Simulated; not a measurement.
# CH4OSi2: results and run times by method

CH4OSi2 has 8 atoms, and is taken here as neutral and with spin multiplicity 1. A run at the r²SCAN-D4/def2-SVP level (84 basis functions) finished in 4.5 s, on 2 threads of an AMD EPYC (Zen 3). Every run below took under ten seconds.

Neighbour distances: Si–O 1.51 Å, Si–C 1.89 to 1.93 Å, Si–H 1.46 to 1.50 Å, C–H 1.09 Å. Single points, run with an electronic-structure code. Each one ran with 2 threads of an AMD EPYC (Zen 3).

| Method | Basis | Energy (hartree) | Wall time | Notes |
| --- | --- | --- | --- | --- |
| r²SCAN-D4 | def2-SVP (84 functions) | −694.26784 | 4.5 s | no search from other starts |
| HF | STO-3G (32 functions) | −684.64539 | 0.87 s |  |

No cost ratio is given, since the runs differ in settings.

The r²SCAN-D4/def2-SVP run was launched with `dft run input.yaml --threads 2 --pin off --max-ram 4350MiB --events-out events.jsonl --progress --plain --runs-dir runs`.

Each time is the wall time of a single run on a host shared with other jobs, which makes it rough. The times of the program are those of a development build of December 2026. Unless noted, its times include a search for a lower state from other starts. Results belong to these settings; their convergence is not shown here.
